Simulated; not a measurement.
# How long does r²SCAN take for CH5Si2?

CH5Si2 (SMILES [SiH2]C=[SiH2]) has 8 atoms, and is taken here as neutral and with spin multiplicity 2. A run at the r²SCAN-D4/def2-SVP level (75 basis functions) finished in 3.9 s, on 1 thread of an Arm Neoverse V2. Every run below took under ten seconds.

Neighbour distances: Si–C 1.82 Å, Si–H 1.46 to 1.47 Å, C–H 1.09 Å. Single points, run with an electronic-structure code. Settings: unrestricted. Each run used 1 thread of an Arm Neoverse V2.

| Method | Basis | Energy (hartree) | Wall time | Notes |
| --- | --- | --- | --- | --- |
| r²SCAN-D4 | def2-SVP (75 functions) | −619.66187 | 3.9 s | no search from other starts |
| HF | STO-3G (28 functions) | −611.30852 | 0.42 s |  |

No ratio is drawn from the two times, since the runs differ in settings. ⟨S²⟩ of the unrestricted determinant reaches 1.59, against 0.75 for a pure spin state.

Neighbour distances at the start: Si–C 1.80 Å, Si–H 1.45 Å, C–H 1.08 Å. Geometry optimisation, run with an electronic-structure code. Settings: STO-3G (28 functions); unrestricted. B3LYP-D4 took 9.3 s on 1 thread of an Intel Xeon 6975P-C (Granite Rapids). Result: energy −612.79907 hartree, dipole 0.05 D.

The r²SCAN-D4/def2-SVP run was launched with `dft run input.yaml --threads 1 --pin off --max-ram 2610MiB --events-out events.jsonl --progress --plain --runs-dir runs`.

Each time is the wall time of a single run on a host shared with other jobs, which makes it rough. The program was a development build of December 2026, and later builds may differ in speed. Unless noted, its times include a search for a lower state from other starts. Results belong to these settings; their convergence is not shown here.
